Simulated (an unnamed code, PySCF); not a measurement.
# C5H8O2: results and run times by method

C5H8O2 (SMILES O=CC1CCCO1) has 15 atoms, and is taken here as neutral and with spin multiplicity 1. A run at the M06-2X/def2-TZVP level (265 basis functions) finished in 46 s in PySCF, on 1 thread of an Arm Neoverse V1.

Neighbour distances: C–O 1.20 to 1.41 Å, C–C 1.52 to 1.53 Å, C–H 1.10 to 1.12 Å. Single points, run with PySCF 2.14.0 (with in-house routines). Settings: density fitting. Each one ran with 1 thread of an Arm Neoverse V1.

| Method | Basis | Energy (hartree) | HOMO–LUMO gap (eV) | Dipole (D) | Wall time | Notes |
| --- | --- | --- | --- | --- | --- | --- |
| LDA | aug-cc-pVDZ (233 functions) | −342.92848 | 3.32 | 2.39 | 26 s |  |
| M06-2X | def2-TZVP (265 functions) | −345.75577 | 8.89 | 2.42 | 46 s | also fields on a grid |

No cost ratio is given, since the runs differ in settings.

Another geometry was used too. Neighbour distances: C–O 1.20 to 1.41 Å, C–C 1.52 to 1.54 Å, C–H 1.09 to 1.11 Å. Single point, run with the unnamed code. Settings: def2-SVP (138 functions); no search from other starts. r²SCAN-D4 result: energy −345.31655 hartree.

The r²SCAN-D4/def2-SVP run was launched with `dft run input.yaml --threads 4 --pin off --max-ram 8700MiB --events-out events.jsonl --progress --plain --runs-dir runs`.

Times are wall-clock times, each measured once on a host shared with other jobs, which makes it rough. Results belong to these settings; their convergence is not shown here.
